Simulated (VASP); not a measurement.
# YAuGa: results and run times by method

The system is a crystal of composition YAuGa. A run at the HSE06 level (6 atoms, 3×3×1 k mesh) needed 9.3 min in VASP, with 1 MPI rank on an Intel Xeon Platinum 8488C (Sapphire Rapids).

Cell: 6 atoms, space group P6_3mc, edges of 4.372, 4.372 and 7.693 Å, angles of 90°, 90° and 120°, 21.22 Å³ per atom. Single points with forces and stress, computed with VASP 6.6.1. Settings: no spin polarisation.
- PBE (plane waves to 500 eV with PAW (Au, Ga_d, Y_sv); 5×5×3 mesh; also fields on a grid): 94 s with 1 MPI rank on an Intel Xeon; no gap, pressure 2.7 GPa, largest force 0.194 eV/Å
- HSE06 (plane waves to 520 eV with PAW (Au, Ga_d, Y_sv); 3×3×1 mesh; PRECFOCK = Fast): 9.3 min with 1 MPI rank on an Intel Xeon Platinum 8488C (Sapphire Rapids); no gap, pressure 0.1 GPa, largest force 0.478 eV/Å

No ratio is drawn from the two times, since the runs differ in hardware and settings. The time of HSE06 includes a first step with PBE, which took 24 s.

Each step of the HSE06 run was launched with `mpirun -np 1 vasp_std > vasp.out`.

Each time is the wall time of a single run on a shared host, where other jobs can slow it. The 3×3×1 mesh is coarse, and a denser one would cost more. The results hold for the settings shown, and need not be converged.
